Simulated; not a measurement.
# What PBE and HSE06 cost for Si48CHO95

The system is a supercell of composition Si48CHO95 with a charge of −1 per cell. A run at the HSE06 level (145 atoms, 1×1×1 k mesh) finished in 8.4 min, on 8 threads of an Arm Neoverse V1, building on an earlier run. Every run below took under ten minutes.

Cell: 145 atoms, edges of 11.362, 14.372 and 14.189 Å, angles of 90°, 90° and 108.4°, 15.16 Å³ per atom. Single points with forces, run with an electronic-structure code. Settings: a 1×1×1 k mesh; no spin polarisation. Each run used 8 threads of an Arm Neoverse V1.

| Method | Basis | Gap (eV) | Largest force (eV/Å) | Wall time | Notes |
| --- | --- | --- | --- | --- | --- |
| PBE | PAW (an earlier set), 420 eV | 1.97 | 0.017 | 19 s | started from an earlier run |
| r²SCAN | PAW (an earlier set), 500 eV | 2.38 | 0.360 | 47 s |  |
| HSE06 | PAW (an earlier set), 420 eV | 3.15 | 0.436 | 8.4 min | started from an earlier run; also populations and analysis of states |

No ratio to PBE is drawn for r²SCAN or HSE06, since the runs differ in settings. From PBE to HSE06 the gap goes from 1.97 to 3.15 eV.

The HSE06 run was launched with `dft run input.yaml --threads 8 --pin off --max-ram 19783MiB --backend cpu --events-out ev --progress --plain --runs-dir out`.

Times are wall-clock times, each measured once on a shared host, where other jobs can slow it. The program was a development build of December 2026, and later builds may differ in speed. Gaps lie between the cell's highest filled and lowest empty level on the k mesh. Results belong to these settings; their convergence is not shown here.
